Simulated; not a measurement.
# Timings for CMgNSi: HF and r²SCAN

CMgNSi (SMILES [C]1=[Si]2[Mg][N]12) has 4 atoms, and is taken here as neutral and with spin multiplicity 2. A run at the r²SCAN-D4/def2-SVP level (64 basis functions) needed 7.8 s, on 1 thread of an Intel Xeon at 2.5 GHz (Skylake/Cascade Lake). Every run below took under ten seconds.

Neighbour distances include: Mg–Si 2.51 Å, Si–N 1.90 Å, Si–C 1.93 Å, Mg–N 2.16 Å. Single points, run with an electronic-structure code. Settings: unrestricted. Each run used 1 thread of an Intel Xeon at 2.5 GHz (Skylake/Cascade Lake).
- r²SCAN-D4 (def2-SVP, 64 functions; no search from other starts): 7.8 s; energy −581.97383 hartree
- HF (STO-3G, 28 functions): 3.0 s; energy −573.68720 hartree

No cost ratio is given, since the runs differ in settings. ⟨S²⟩ of the unrestricted determinant reaches 1.12, against 0.75 for a pure spin state.

The r²SCAN-D4/def2-SVP run was launched with `dft run input.yaml --threads 1 --pin off --max-ram 2610MiB --events-out events.jsonl --progress --plain --runs-dir runs`.

Times are wall-clock times, each measured once on a host shared with other jobs, which makes it rough. The program was a development build of December 2026, and later builds may differ in speed. Unless noted, its times include a search for a lower state from other starts. The results hold for the settings shown, and need not be converged.
